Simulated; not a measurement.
Timings for C7H7O3S: PBE, B2PLYP and more

C7H7O3S (SMILES Cc1ccc(S(=O)(=O)[O-])cc1) has 18 atoms, and is taken here with a charge of −1 and with spin multiplicity 3, which need not be its ground state. A run at the B2PLYP/cc-pVDZ level (193 basis functions) took 51 s, on 4 threads of an Arm Neoverse V1.

Neighbour distances: S–O 1.50 Å, C–S 1.83 Å, C–C 1.40 to 1.51 Å, C–H 1.10 to 1.11 Å. Single points, computed with an electronic-structure code. Settings: unrestricted; no search from other starts. Each one ran with 4 threads of an Arm Neoverse V1.

Method   Basis                     Energy (hartree)  Wall time  Notes
PBE-D4   def2-SVP (193 functions)  −893.48704        18 s       started from an earlier run
PBE0-D4  def2-SVP (193 functions)  −893.52027        15 s
B2PLYP   cc-pVDZ (193 functions)   −894.06342        51 s       15 frozen orbitals; also forces

No ratio to PBE-D4/def2-SVP is drawn for PBE0-D4/def2-SVP or B2PLYP/cc-pVDZ, since the runs differ in settings. The highest filled level lies above zero in at least one run, where the extra charge is then held only by the finite basis.

The B2PLYP/cc-pVDZ run was launched with:
    dft run in.yaml --threads 4 --pin off --events-out ev --progress --plain --max-ram 6963MiB

Each time is the wall time of a single run on a shared host, where other jobs can slow it. The program was a development build of December 2026, and later builds may differ in speed. The results hold for the settings shown, and need not be converged.
